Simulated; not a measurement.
# Si2H2TeF: results and run times by method

Si2H2TeF (SMILES F[Si]([SiH2+])=[Te]) has 6 atoms, and is taken here with a charge of +1 and with spin multiplicity 1. A run at the r²SCAN-D4/def2-SVP level (86 basis functions) needed 1.4 s, on 1 thread of an Intel Xeon 6975P-C (Granite Rapids). Every run below took under ten seconds.

Neighbour distances: Si–Te 2.35 Å, Si–Si 2.34 Å, Si–F 1.61 Å, Si–H 1.46 to 1.48 Å. Single points, computed with an electronic-structure code. Hardware for each run: 1 thread of an Intel Xeon 6975P-C (Granite Rapids).
- r²SCAN-D4 (def2-SVP, 86 functions; no search from other starts; core potential): 1.4 s; energy −947.51495 hartree, HOMO–LUMO gap 0.43 eV
- HF (STO-3G, 52 functions): 0.42 s; energy −7217.31840 hartree

No cost ratio is given, since the runs differ in settings.

The r²SCAN-D4/def2-SVP run was launched with `dft run input.yaml --threads 1 --pin off --max-ram 2610MiB --events-out events.jsonl --progress --plain --runs-dir runs`.

Each time is the wall time of a single run on a shared host, where other jobs can slow it. The times of the program are those of a development build of December 2026. Unless noted, its times include a search for a lower state from other starts. The results hold for the settings shown, and need not be converged.
